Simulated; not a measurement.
# What PBE and PBE0 cost for Rb2K2

Rb2K2 has 4 atoms, and is taken here as neutral and with spin multiplicity 1. A run at the PBE0-D4/def2-SVP level (96 basis functions) finished in 2.6 s, on 4 threads of an Arm Neoverse V2. Every run below took under a minute.

Neighbour distances: Rb–Rb 4.36 Å, Rb–K 4.67 to 4.68 Å. Single points, computed with an electronic-structure code. Settings: core potential. Each one ran with 4 threads of an Arm Neoverse V2.

| Method | Basis | Energy (hartree) | Wall time | Notes |
| --- | --- | --- | --- | --- |
| LDA | def2-TZVPP | −1244.38002 | 1.6 s |  |
| PBE-D4 | def2-TZVPP | −1247.59930 | 2.5 s |  |
| r²SCAN-D4 | def2-TZVPP | −1247.97301 | 5.3 s |  |
| B3LYP-D4 | def2-TZVPP | −1248.08939 | 3.6 s |  |
| PBE0-D4 | def2-SVP (96 functions) | −1247.53469 | 2.6 s |  |
| ωB97M-V | def2-TZVPP | −1247.85450 | 14 s |  |
| B2PLYP | def2-TZVPP | −1247.57750 | 4.8 s | 10 frozen orbitals |

On like hardware and at like settings, r²SCAN-D4/def2-TZVPP took about 2.1 times as long as PBE-D4/def2-TZVPP, ωB97M-V/def2-TZVPP about 5.6 times and B2PLYP/def2-TZVPP about 1.9 times. No ratio to PBE-D4/def2-TZVPP is drawn for PBE0-D4/def2-SVP, since the runs differ in settings.

The PBE0-D4/def2-SVP run was launched with `dft run input.yaml --threads 4 --pin off --max-ram 10240MiB --backend cpu --events-out ev --progress --plain --runs-dir out`.

Each time is the wall time of a single run on a host shared with other jobs, which makes it rough. The program was a development build of December 2026, and later builds may differ in speed. Unless noted, its times include a search for a lower state from other starts. Results belong to these settings; their convergence is not shown here.
